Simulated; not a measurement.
# Timings for K2NaCl3: PBEsol and r²SCAN

The system is a crystal of composition K2NaCl3. A relaxation of cell and atoms at the r²SCAN+rVV10 level (6 atoms, 6×6×2 k mesh) took 61 s, on 2 threads of an AMD EPYC 7R13 (Zen 3). Every run below took under five minutes.

Starting cell: 6 atoms, space group P-4m2, edges of 4.198, 4.198 and 9.902 Å, angles of 90°, 29.09 Å³ per atom. Relaxation of cell and atoms, run with an electronic-structure code. Settings: plane waves to 500 eV with PAW; a 6×6×2 k mesh; no spin polarisation. r²SCAN+rVV10 took 61 s on 2 threads of an AMD EPYC 7R13 (Zen 3). Result: relaxed volume 27.93 Å³/atom, gap 4.62 eV.

Starting cell: 12 atoms, space group P1, edges of 4.228, 8.386 and 9.925 Å, angles of 88.9°, 90.6° and 89.3°, 29.32 Å³ per atom. Relaxation of cell and atoms, run with an electronic-structure code. Further output: fields on a grid. Settings: plane waves to 420 eV with PAW; a 4×2×2 k mesh; no spin polarisation. PBEsol took 1.8 min on one NVIDIA H100 GPU and 2 threads of an AMD EPYC 7R13 (Zen 3). Result: relaxed volume 27.89 Å³/atom, gap 4.88 eV.

The r²SCAN+rVV10 run was launched with `dft run input.yaml --threads 2 --pin off --max-ram 29491MiB --backend cpu --events-out ev --progress --plain --runs-dir out`.

Times are wall-clock times, each measured once on a shared host, where other jobs can slow it. Other jobs may have used the GPU too. The times of the program are those of a development build of December 2026. Gaps are read on the k mesh, which can miss the band edges. Results belong to these settings; their convergence is not shown here.
